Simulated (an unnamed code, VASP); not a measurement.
# How long does HSE06 take for SnC2?

The system is a crystal of composition SnC2. A run at the HSE06 level (6 atoms, 6×6×2 k mesh) took 17 s in the unnamed code, on 4 threads of an Arm Neoverse V2.

Cell: 6 atoms, space group P-3m1, edges of 3.331, 3.331 and 8.161 Å, angles of 90°, 90° and 120°, 13.07 Å³ per atom. Single points with forces and stress, run with the unnamed code. Settings: no spin polarisation.

| Method | Basis | k mesh | Gap (eV) | Pressure (GPa) | Largest force (eV/Å) | Wall time | Hardware | Notes |
| --- | --- | --- | --- | --- | --- | --- | --- | --- |
| PBE | PAW, 420 eV | 12×12×4 | none | 2.5 | 0.283 | 3.5 s | 4 threads, Arm Neoverse V1 | also bands on a path and fields on a grid |
| PBEsol | PAW, 420 eV | 6×6×2 | none | −2.1 | 0.400 | 0.75 s | 4 threads, Arm Neoverse V2 |  |
| r²SCAN | PAW, 500 eV | 12×12×4 | none | 0.0 | 0.003 | 6.1 s | 4 threads, Arm Neoverse V1 | also bands on a path |
| HSE06 | PAW, 420 eV | 6×6×2 | none | −2.9 | 0.363 | 17 s | 4 threads, Arm Neoverse V2 |  |

No ratio to PBE is drawn for r²SCAN or HSE06, since the runs differ in hardware or settings.

Starting cell: 6 atoms, space group P-3m1, edges of 3.357, 3.357 and 8.256 Å, angles of 90°, 90° and 120°, 13.43 Å³ per atom. Relaxation of cell and atoms, computed with VASP 6.6.1. Settings: plane waves to 660 eV with PAW (C, Sn_d); a 12×12×4 k mesh; no spin polarisation; r²SCAN. Result: relaxed volume 13.21 Å³/atom, no gap.

The HSE06 run was launched with `dft run input.yaml --threads 4 --pin off --max-ram 4608MiB --backend cpu --events-out ev --progress --plain --runs-dir out`.

Times are wall-clock times, each measured once on a shared host, where other jobs can slow it. The times of the unnamed code are those of a development build of December 2026. Results belong to these settings; their convergence is not shown here.
